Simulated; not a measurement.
How long does CCSD(T) take for HSeSO?

HSeSO has 4 atoms, and is taken here with a charge of −1 and with spin multiplicity 1. A run at the CCSD(T)/def2-TZVPPD level (165 basis functions) took 15 s, on 2 threads of an Intel Xeon 6975P-C (Granite Rapids).

Neighbour distances: Se–S 2.27 Å, S–O 1.53 Å, Se–H 1.49 Å. Single points, computed with an electronic-structure code. Settings: def2-TZVPPD (165 functions). Each one ran with 2 threads of an Intel Xeon 6975P-C (Granite Rapids).

Method     Energy (hartree)  Correlation energy (hartree)  HOMO–LUMO gap (eV)  Wall time  Notes
PBE-D4     −2875.06322       –                             –                   1.1 s
r²SCAN-D4  −2875.58317       –                             –                   1.6 s
B3LYP-D4   −2875.71582       –                             –                   1.5 s
PBE0-D4    −2875.15457       –                             3.09                1.4 s
ωB97M-V    −2875.47402       –                             –                   4.0 s
CCSD(T)    −2873.61689       −0.75839                      –                   15 s       15 frozen orbitals

On like hardware and at like settings, r²SCAN-D4 took about 1.5 times as long as PBE-D4, ωB97M-V about 3.8 times and CCSD(T) about 14 times. The highest filled level lies above zero in at least one run, where the extra charge is then held only by the finite basis.

The CCSD(T) run was launched with:
    dft run in.yaml --threads 2 --pin off --events-out ev --progress --plain --max-ram 4352MiB

Each time is the wall time of a single run on a host shared with other jobs, which makes it rough. The times of the program are those of a development build of December 2026. Unless noted, its times include a search for a lower state from other starts. The results hold for the settings shown, and need not be converged.
